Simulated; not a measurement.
# C2H9BS: results and run times by method

C2H9BS has 13 atoms, and is taken here with a charge of +1 and with spin multiplicity 2. A run at the PBE0-D4/def2-TZVP level (184 basis functions) finished in 9.0 s, on 4 threads of an Arm Neoverse V2, building on an earlier run.

Neighbour distances: C–S 1.81 Å, B–S 1.95 Å, C–H 1.10 Å, B–H 1.22 Å. Single points, computed with an electronic-structure code. Settings: def2-TZVP (184 functions); unrestricted; no search from other starts; started from an earlier run. Each one ran with 4 threads of an Arm Neoverse V2.

| Method | Energy (hartree) | Wall time |
| --- | --- | --- |
| PBE-D4 | −504.02014 | 5.5 s |
| r²SCAN-D4 | −504.25034 | 15 s |
| PBE0-D4 | −504.06933 | 9.0 s |

No ratio to PBE-D4 is drawn for r²SCAN-D4 or PBE0-D4, because of a start from an earlier run.

The PBE0-D4 run was launched with `dft run in.yaml --threads 4 --pin off --events-out ev --progress --plain --max-ram 3916MiB`.

Times are wall-clock times, each measured once on a host shared with other jobs, which makes it rough. The program was a development build of December 2026, and later builds may differ in speed. The results hold for the settings shown, and need not be converged.
